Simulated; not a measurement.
# C39H18N2S12: results and run times by method

C39H18N2S12 (SMILES CN(C)c1cc2sc(-c3cc4sc(-c5cc6sc(-c7cc8sc(-c9cc%10sc(-c%11cc%12sc(C#N)cc%12s%11)cc%10s9)cc8s7)cc6s5)cc4s3)cc2s1) has 71 atoms, and is taken here as neutral and with spin multiplicity 3, which need not be its ground state. A run at the PBE0-D4/def2-SVP level (880 basis functions) finished in 35 s, on one NVIDIA H100 GPU and 5 threads of an AMD EPYC 7R13 (Zen 3). Every run below took under a minute.

Neighbour distances: C–S 1.74 to 1.78 Å, C–N 1.18 to 1.45 Å, C–C 1.40 to 1.44 Å, C–H 1.09 to 1.12 Å. Single points, computed with an electronic-structure code. Settings: def2-SVP (880 functions); unrestricted; no search from other starts; density fitting. Each one ran with one NVIDIA H100 GPU and 5 threads of an AMD EPYC 7R13 (Zen 3).
- PBE-D4 (started from an earlier run): 20 s; energy −6378.26983 hartree
- PBE0-D4: 35 s; energy −6378.68559 hartree

No ratio is drawn from the two times, since the runs differ in settings.

The PBE0-D4 run was launched with `dft run in.yaml --threads 5 --pin off --events-out ev --progress --plain --max-ram 66560MiB --backend cuda --devices 0, --max-vram 37GiB`.

Each time is the wall time of a single run on a host shared with other jobs, which makes it rough. Other jobs may have used the GPU too. The times of the program are those of a development build of December 2026. Results belong to these settings; their convergence is not shown here.
